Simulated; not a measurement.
# How long does HSE06 take for Cd48Se49?

The system is a supercell of composition Cd48Se49 with a charge of −1 per cell. A run at the HSE06 level (97 atoms, 1×1×1 shifted k mesh) needed 6.3 min, on one NVIDIA GB200 GPU and 8 threads of an Arm Neoverse V2.

Cell: 97 atoms, edges of 12.907, 14.903 and 14.042 Å, angles of 90°, 27.84 Å³ per atom. Single point with forces, populations and analysis of states, run with an electronic-structure code. Settings: plane waves to 420 eV with PAW; a 1×1×1 shifted k mesh; spin-polarised; symmetry off. HSE06 took 6.3 min on one NVIDIA GB200 GPU and 8 threads of an Arm Neoverse V2. Result: largest force 0.213 eV/Å.

At one k point in this cell, the results of HSE06 may be off.

Starting cell: 97 atoms, edges of 12.907, 14.903 and 14.042 Å, angles of 90°, 27.84 Å³ per atom. Its atoms' positions may differ from those above. Relaxation of the atoms, run with an electronic-structure code. Further output: populations. Settings: plane waves to 420 eV with PAW; a 1×1×1 shifted k mesh; spin-polarised; symmetry off. PBEsol took 24 s on one NVIDIA GB200 GPU and 8 threads of an Arm Neoverse V2. Result: gap 0.30 eV, net moment 1.00 μB.

The HSE06 run was launched with `dft run in.yaml --threads 8 --pin off --max-ram 118750MiB --runs-dir r --events-out ev --progress --plain --backend cuda --devices 0, --max-vram 170GiB`.

Each time is the wall time of a single run on a host shared with other jobs, which makes it rough. Other jobs may have used the GPU too. The times of the program are those of a development build of December 2026. With spin, its times can include a search for a lower state. Gaps lie between the cell's highest filled and lowest empty level on the k mesh. Results belong to these settings; their convergence is not shown here.
